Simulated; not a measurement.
# Timings for C4H6NO: PBE, CCSD(T) and more

C4H6NO has 12 atoms, and is taken here as neutral and with spin multiplicity 2. A run at the CCSD(T)/def2-SVP level (114 basis functions) needed 23 s, on 8 threads of an Arm Neoverse V2.

Neighbour distances: C–O 1.22 Å, C–N 1.40 to 1.43 Å, C–C 1.53 to 1.55 Å, C–H 1.10 to 1.11 Å. Single points, run with an electronic-structure code. Settings: def2-SVP (114 functions); unrestricted. Hardware for each run: 8 threads of an Arm Neoverse V2.

| Method | Energy (hartree) | Correlation energy (hartree) | Wall time | Notes |
| --- | --- | --- | --- | --- |
| PBE | −285.39939 | – | 1.7 s |  |
| SVWN5 | −283.32928 | – | 0.93 s |  |
| r²SCAN | −285.58232 | – | 3.3 s |  |
| HF | −284.02624 | – | 1.2 s |  |
| B3LYP | −285.74189 | – | 1.9 s |  |
| CAM-B3LYP | −285.60200 | – | 1.9 s |  |
| ωB97M-V | −285.62430 | – | 5.7 s |  |
| B2PLYP | −285.44150 | – | 2.3 s | 6 frozen orbitals |
| MP2 | −284.85774 | −0.83149 | 1.1 s | 6 frozen orbitals |
| RPA@PBE | −285.32936 | −1.36812 | 3.3 s | 6 frozen orbitals |
| CCSD(T) | −284.95324 | −0.92700 | 23 s | 6 frozen orbitals |

No ratio to PBE is drawn for the higher levels, because of different settings or searches for a lower state. ⟨S²⟩ of the unrestricted determinant reaches 0.93, against 0.75 for a pure spin state. MP2 gives 90 % of the correlation energy of CCSD(T).

The CCSD(T) run was launched with `dft run input.yaml --threads 8 --pin off --max-ram 17400MiB --events-out events.jsonl --progress --plain --runs-dir runs`.

Times are wall-clock times, each measured once on a shared host, where other jobs can slow it. The program was a development build of December 2026, and later builds may differ in speed. Unless noted, its times include a search for a lower state from other starts. Results belong to these settings; their convergence is not shown here.
